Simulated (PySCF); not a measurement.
# C3N3Pb at 2 levels of theory: results, times and hardware

C3N3Pb has 7 atoms, and is taken here with a charge of +1 and with spin multiplicity 1. A run at the ωB97X level (110 basis functions) took 7.1 s in PySCF, on 2 threads of an Arm Neoverse V1, building on an earlier run. Every run below took under ten seconds.

Neighbour distances: Pb–N 2.08 Å, C–N 1.19 Å. Single points with forces, computed with PySCF 2.14.0. Settings: Pb def2-SVP with ECP60, N def2-SVP, C def2-SVP (110 functions); density fitting; started from an earlier run. Each one ran with 2 threads of an Arm Neoverse V1.

| Method | Energy (hartree) | HOMO–LUMO gap (eV) | Wall time |
| --- | --- | --- | --- |
| BLYP | −470.61886 | 1.43 | 6.4 s |
| ωB97X | −470.60808 | 7.32 | 7.1 s |

No ratio is drawn from the two times, because of a start from an earlier run.

The ωB97X run was launched with `OMP_NUM_THREADS=2 python run.py`.

Each time is the wall time of a single run on a host shared with other jobs, which makes it rough. The results hold for the settings shown, and need not be converged.
